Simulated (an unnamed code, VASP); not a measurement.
# Timings for SiSe2: PBE, HSE06 and more

The system is a crystal of composition SiSe2. A run at the HSE06 level (3 atoms, 6×6×6 k mesh) finished in 32 s in the unnamed code, on 2 threads of an Arm Neoverse V1.

Cell: 3 atoms, space group Fm-3m, edges of 4.476 Å, angles of 60°, 21.14 Å³ per atom. Single points with forces and stress, computed with the unnamed code. Settings: a 6×6×6 k mesh; no spin polarisation.

| Method | Basis | Gap (eV) | Pressure (GPa) | Wall time | Hardware |
| --- | --- | --- | --- | --- | --- |
| PBE | PAW, 420 eV | none | 0.7 | 0.85 s | 4 threads, Arm Neoverse N1 |
| r²SCAN | PAW, 500 eV | none | 0.0 | 1.5 s | 4 threads, Arm Neoverse V1 |
| HSE06 | PAW, 420 eV | none | −1.9 | 32 s | 2 threads, Arm Neoverse V1 |

No ratio to PBE is drawn for r²SCAN or HSE06, since the runs differ in hardware or settings.

The cell is the same as above. Single points, computed with VASP 6.6.1. Settings: no spin polarisation.

| Method | Basis | k mesh | Gap (eV) | Pressure (GPa) | Hardware | Notes |
| --- | --- | --- | --- | --- | --- | --- |
| PBE | PAW (Se, Si), 520 eV | 6×6×6 | none | 0.7 | 1 MPI rank, Intel Xeon Platinum 8488C (Sapphire Rapids) | also fields on a grid |
| r²SCAN | PAW (Se, Si), 520 eV | 6×6×6 | none | 0.0 | 1 MPI rank, Intel Xeon Platinum 8488C (Sapphire Rapids) | also fields on a grid |
| HSE06 | PAW (Se, Si), 400 eV | 4×4×4 | none | −1.4 | 1 MPI rank, Intel Xeon Platinum 8375C (Ice Lake) |  |

Starting cell: 3 atoms, space group Fm-3m, edges of 4.506 Å, angles of 60°, 21.56 Å³ per atom. Relaxation of cell and atoms, computed with the unnamed code. Settings: plane waves to 500 eV with PAW; a 6×6×6 k mesh; no spin polarisation. r²SCAN took 8.6 s on 2 threads of an Arm Neoverse V1. Result: relaxed volume 21.14 Å³/atom, no gap.

The HSE06 (unnamed code) run was launched with `dft run input.yaml --threads 2 --pin off --max-ram 2211MiB --backend cpu --events-out ev --progress --plain --runs-dir out`.

Times are wall-clock times, each measured once on a host shared with other jobs, which makes it rough. The times of the unnamed code are those of a development build of December 2026. The results hold for the settings shown, and need not be converged.
